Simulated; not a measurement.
# Timings for CH4BFGe: PBE, PBE0 and more

CH4BFGe has 8 atoms, and is taken here as neutral and with spin multiplicity 1. A geometry optimisation at the PBE0-D4/def2-SVPD level (133 basis functions) needed 95 s, on 1 thread of an Arm Neoverse V2.

Neighbour distances at the start include: Ge–F 1.79 Å, B–Ge 1.98 Å, B–C 1.46 Å, Ge–H 1.56 Å. Geometry optimisations, run with an electronic-structure code. Settings: def2-SVPD (133 functions). Each run used 1 thread of an Arm Neoverse V2.

| Method | Energy (hartree) | Dipole (D) | Wall time |
| --- | --- | --- | --- |
| PBE-D4 | −2241.30648 | 1.94 | 53 s |
| HF | −2239.26172 | 2.00 | 69 s |
| PBE0-D4 | −2241.36460 | 1.99 | 95 s |

No ratio to PBE-D4 is drawn for PBE0-D4, because of possibly different numbers of steps.

The PBE0-D4 run was launched with `dft run input.yaml --threads 1 --pin off --max-ram 2560MiB --backend cpu --events-out ev --progress --plain --runs-dir out`.

Times are wall-clock times, each measured once on a host shared with other jobs, which makes it rough. The times of the program are those of a development build of December 2026. Unless noted, its times include a search for a lower state from other starts. Results belong to these settings; their convergence is not shown here.
